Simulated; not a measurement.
# Si2H6OF: results and run times by method

Si2H6OF (SMILES F[SiH2][OH+][SiH3]) has 10 atoms, and is taken here with a charge of +1 and with spin multiplicity 1. A run at the CCSD(T)/def2-SVP level (94 basis functions) took 7.8 s, on 1 thread of an Arm Neoverse V1. Every run below took under a minute.

Neighbour distances: Si–F 1.61 Å, Si–O 1.82 to 1.85 Å, Si–H 1.48 Å, O–H 0.99 Å. Single points, run with an electronic-structure code. Each run used 1 thread of an Arm Neoverse V1.
- PBE0 (def2-TZVPD, 220 functions; also forces): 14 s; energy −757.16229 hartree, HOMO–LUMO gap 8.75 eV
- MP2 (def2-TZVPP, 230 functions; 12 frozen orbitals): 7.5 s; energy −756.36461 hartree, correlation energy −0.73164 hartree
- CCSD(T) (def2-SVP, 94 functions; 12 frozen orbitals): 7.8 s; energy −755.81789 hartree, correlation energy −0.62387 hartree

No ratio to PBE0/def2-TZVPD is drawn for MP2/def2-TZVPP or CCSD(T)/def2-SVP, since the runs differ in settings.

Another geometry was used too. Neighbour distances: Si–F 1.59 Å, Si–O 1.76 to 1.83 Å, Si–H 1.44 to 1.46 Å, O–H 0.97 Å. Single point, run with an electronic-structure code. Settings: def2-SVP (94 functions); no search from other starts. r²SCAN-D4 took 2.9 s on 1 thread of an Arm Neoverse V1. Result: energy −757.01982 hartree.

The CCSD(T)/def2-SVP run was launched with `dft run input.yaml --threads 1 --pin off --max-ram 2610MiB --events-out events.jsonl --progress --plain --runs-dir runs`.

Times are wall-clock times, each measured once on a shared host, where other jobs can slow it. The times of the program are those of a development build of December 2026. Unless noted, its times include a search for a lower state from other starts. Results belong to these settings; their convergence is not shown here.
